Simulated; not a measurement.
# How long does HSE06 take for Si63Se?

The system is a supercell of composition Si63Se. A run at the HSE06 level (64 atoms, 2×2×2 shifted k mesh) needed 4.4 min, on 8 threads of an Intel Xeon Platinum 8259CL (Cascade Lake).

Cell: 64 atoms, edges of 10.862 Å, angles of 90°, 20.02 Å³ per atom. Single points with forces and field gradients, run with an electronic-structure code. Settings: a 2×2×2 shifted k mesh; no spin polarisation. Hardware for each run: 8 threads of an Intel Xeon Platinum 8259CL (Cascade Lake).

| Method | Basis | Gap (eV) | Largest force (eV/Å) | Wall time |
| --- | --- | --- | --- | --- |
| LDA | PAW, 420 eV | 0.39 | 0.020 | 6.8 s |
| r²SCAN | PAW, 500 eV | 0.44 | 0.028 | 14 s |
| HSE06 | PAW, 420 eV | 0.54 | 0.034 | 4.4 min |

On like hardware and at like settings, HSE06 took about 39 times as long as LDA. No ratio to LDA is drawn for r²SCAN, since the runs differ in settings. From LDA to HSE06 the gap goes from 0.39 to 0.54 eV.

Another structure of this composition, at the start: 64 atoms, edges of 10.888 Å, angles of 90°, 20.17 Å³ per atom. Relaxation of the atoms and part of the cell, run with an electronic-structure code. Settings: plane waves to 500 eV with PAW; a 2×2×2 shifted k mesh; no spin polarisation. r²SCAN took 12 min on 2 threads of an Intel Xeon at 2.3 GHz. Result: relaxed volume 20.23 Å³/atom, gap 0.46 eV.

The HSE06 run was launched with `dft run input.yaml --threads 8 --pin off --max-ram 24576MiB --backend cpu --events-out ev --progress --plain --runs-dir out`.

Each time is the wall time of a single run on a shared host, where other jobs can slow it. The program was a development build of December 2026, and later builds may differ in speed. Gaps lie between the cell's highest filled and lowest empty level on the k mesh. The results hold for the settings shown, and need not be converged.
